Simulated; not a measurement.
# The cost of calculations on SnSiN2H7

SnSiN2H7 has 11 atoms, and is taken here with a charge of +1 and with spin multiplicity 1. A run at the r²SCAN-D4/def2-SVP level (107 basis functions) needed 1.1 s, on 2 threads of an Intel Xeon 6975P-C (Granite Rapids). Every run below took under ten seconds.

Neighbour distances include: Sn–Si 3.11 Å, Sn–N 2.52 Å, Si–N 1.70 Å, Sn–H 1.99 Å. Single points, run with an electronic-structure code. Hardware for each run: 2 threads of an Intel Xeon 6975P-C (Granite Rapids).
- r²SCAN-D4 (def2-SVP, 107 functions; no search from other starts; core potential): 1.1 s; energy −617.03657 hartree, HOMO–LUMO gap 0.64 eV
- HF (STO-3G, 53 functions): 0.34 s; energy −6360.19740 hartree

No cost ratio is given, since the runs differ in settings.

The r²SCAN-D4/def2-SVP run was launched with `dft run input.yaml --threads 2 --pin off --max-ram 4350MiB --events-out events.jsonl --progress --plain --runs-dir runs`.

Each time is the wall time of a single run on a host shared with other jobs, which makes it rough. The program was a development build of December 2026, and later builds may differ in speed. Unless noted, its times include a search for a lower state from other starts. The results hold for the settings shown, and need not be converged.
